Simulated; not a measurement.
# Timings for SiPNH6: LDA, CCSD(T) and more

SiPNH6 (SMILES [SiH3]NP) has 9 atoms, and is taken here as neutral and with spin multiplicity 1. A run at the CCSD(T)/def2-TZVPP level (199 basis functions) finished in 47 s, on 2 threads of an Arm Neoverse V1. Every run below took under a minute.

Neighbour distances include: P–N 1.70 Å, Si–N 1.73 Å, P–H 1.43 Å, Si–H 1.49 Å. Single points, computed with an electronic-structure code. Each one ran with 2 threads of an Arm Neoverse V1.

| Method | Basis | Energy (hartree) | Correlation energy (hartree) | HOMO–LUMO gap (eV) | Dipole (D) | Wall time | Notes |
| --- | --- | --- | --- | --- | --- | --- | --- |
| LDA | def2-TZVPP (199 functions) | −686.33973 | – | 4.99 | – | 1.4 s |  |
| BLYP-D4 | def2-TZVPP (199 functions) | −689.24331 | – | 5.13 | – | 2.4 s |  |
| B97M-V | def2-TZVPP (199 functions) | −689.09035 | – | 5.65 | – | 12 s |  |
| r²SCAN-D4 | def2-TZVPP (199 functions) | −689.17570 | – | 5.72 | 0.75 | 6.0 s | also forces |
| HSE06-D4 | def2-TZVPP (199 functions) | −688.92886 | – | 6.39 | – | 3.2 s |  |
| PBE0-D4 | def2-TZVPP (199 functions) | −688.94628 | – | 7.16 | – | 3.0 s |  |
| r²SCANh-D4 | def2-TZVPP (199 functions) | −689.17007 | – | 6.45 | – | 6.0 s |  |
| PBE-QIDH | def2-TZVPP (199 functions) | −688.76477 | – | – | – | 5.5 s | 11 frozen orbitals |
| MP2 | def2-QZVPP (377 functions) | −688.23914 | −0.53448 | – | – | 22 s | 11 frozen orbitals |
| RPA@PBE | def2-TZVPP (199 functions) | −688.53097 | −0.89390 | – | – | 8.5 s | 11 frozen orbitals |
| CCSD(T) | def2-TZVPP (199 functions) | −688.24769 | −0.56561 | – | – | 47 s | 11 frozen orbitals |

At the same numerical settings on the same kind of machine, PBE-QIDH/def2-TZVPP took about 3.9 times as long as LDA/def2-TZVPP, RPA@PBE/def2-TZVPP about 6.1 times and CCSD(T)/def2-TZVPP about 33 times. No ratio to LDA/def2-TZVPP is drawn for r²SCAN-D4/def2-TZVPP or MP2/def2-QZVPP, since the runs differ in settings.

The CCSD(T)/def2-TZVPP run was launched with `dft run in.yaml --threads 2 --pin off --events-out ev --progress --plain --max-ram 4352MiB`.

Each time is the wall time of a single run on a shared host, where other jobs can slow it. The times of the program are those of a development build of December 2026. Unless noted, its times include a search for a lower state from other starts. The results hold for the settings shown, and need not be converged.
